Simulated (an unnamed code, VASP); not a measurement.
# Timings for MgCu2Br4: r²SCAN

The system is a crystal of composition MgCu2Br4. A relaxation of cell and atoms at the r²SCAN+rVV10 level (7 atoms, 6×6×6 k mesh) finished in 1.9 h in VASP, with 1 MPI rank on an Intel Xeon (Emerald Rapids).

Starting cell: 7 atoms, space group I4/mmm, edges of 5.943 Å, angles of 109.1°, 109.1° and 110.3°, 23.08 Å³ per atom. Relaxation of cell and atoms, run with VASP 6.6.1. Settings: plane waves to 660 eV with PAW (Br, Cu, Mg); a 6×6×6 k mesh; no spin polarisation. r²SCAN+rVV10 took 1.9 h with 1 MPI rank on an Intel Xeon (Emerald Rapids). Result: relaxed volume 23.79 Å³/atom, gap 0.35 eV.

The time of r²SCAN+rVV10 includes a first relaxation with PBE, which took 25 min.

Starting cell: 7 atoms, space group I4/mmm, edges of 6.566 Å, angles of 104.6°, 104.6° and 119.7°, 30.37 Å³ per atom. Relaxation of cell and atoms, run with the unnamed code. Settings: plane waves to 420 eV with PAW; a 4×4×4 k mesh; no spin polarisation; PBEsol. Result: relaxed volume 23.08 Å³/atom, no gap.

Each step of the r²SCAN+rVV10 run was launched with `mpirun -np 1 vasp_std > vasp.out`.

Times are wall-clock times, each measured once on a shared host, where other jobs can slow it. Gaps are read on the k mesh, which can miss the band edges. The results hold for the settings shown, and need not be converged.
